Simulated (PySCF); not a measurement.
# Timings for C12H15F: ωB97X-D and PBE0

C12H15F (SMILES C=CC1=CC(F)C=C1C1CCCC1) has 28 atoms, and is taken here as neutral and with spin multiplicity 1. An NMR calculation at the PBE0/pcSseg-1 level (296 basis functions) needed 92 s in PySCF, on 2 threads of an Intel Xeon Platinum 8375C (Ice Lake).

Neighbour distances: C–F 1.37 Å, C–C 1.34 to 1.54 Å, C–H 1.09 to 1.11 Å. NMR calculations, computed with PySCF 2.14.0 (with in-house routines). Settings: pcSseg-1 (296 functions); density fitting. Hardware for each run: 2 threads of an Intel Xeon Platinum 8375C (Ice Lake).

| Method | Mean C shielding (ppm) | Mean H shielding (ppm) | HOMO–LUMO gap (eV) | Wall time | Notes |
| --- | --- | --- | --- | --- | --- |
| PBE0 | 91.5 | 27.81 | 4.85 | 92 s | also field gradients and a triplet excitation |
| ωB97X-D | 91.5 | 27.95 | 8.36 | 97 s |  |

No ratio is drawn from the two times, since the runs differ in settings.

Each time is the wall time of a single run on a host shared with other jobs, which makes it rough. The results hold for the settings shown, and need not be converged.
